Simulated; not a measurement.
C6MoO6: results and run times by method

C6MoO6 has 13 atoms, and is taken here with a charge of +1 and with spin multiplicity 2. A run at the CCSD(T)/def2-SVP level (186 basis functions) finished in 7.8 min, on 8 threads of an Intel Xeon Platinum 8488C (Sapphire Rapids). Every run below took under ten minutes.

Neighbour distances: Mo–C 2.10 Å, C–O 1.13 Å. Single points, computed with an electronic-structure code. Settings: unrestricted; core potential. Hardware for each run: 8 threads of an Intel Xeon Platinum 8488C (Sapphire Rapids).

Method     Basis                     Energy (hartree)  Wall time  Notes
LDA        def2-TZVPP                −742.96986        8.6 s      also forces
PBE-D4     def2-TZVPP                −747.66745        13 s       also forces
B97M-V     def2-TZVPP                −748.21797        34 s       also forces
r²SCAN-D4  def2-TZVPP                −748.04174        23 s       also forces
B3LYP-D4   def2-TZVPP                −748.37610        47 s       also forces
PBE0-D4    def2-TZVPP                −747.57924        33 s       also forces
ωB97M-V    def2-TZVPP                −748.09308        89 s       also forces
PBE-QIDH   def2-TZVPP                −747.38823        47 s
MP2        def2-TZVPP                −746.80625        89 s
CCSD(T)    def2-SVP (186 functions)  −745.47330        7.8 min

No ratio to PBE-D4/def2-TZVPP is drawn for the higher levels, because of different settings or searches for a lower state.

The CCSD(T)/def2-SVP run was launched with:
    dft run input.yaml --threads 8 --pin off --max-ram 18432MiB --backend cpu --events-out ev --progress --plain --runs-dir out

Each time is the wall time of a single run on a host shared with other jobs, which makes it rough. The program was a development build of December 2026, and later builds may differ in speed. Unless noted, its times include a search for a lower state from other starts. Results belong to these settings; their convergence is not shown here.
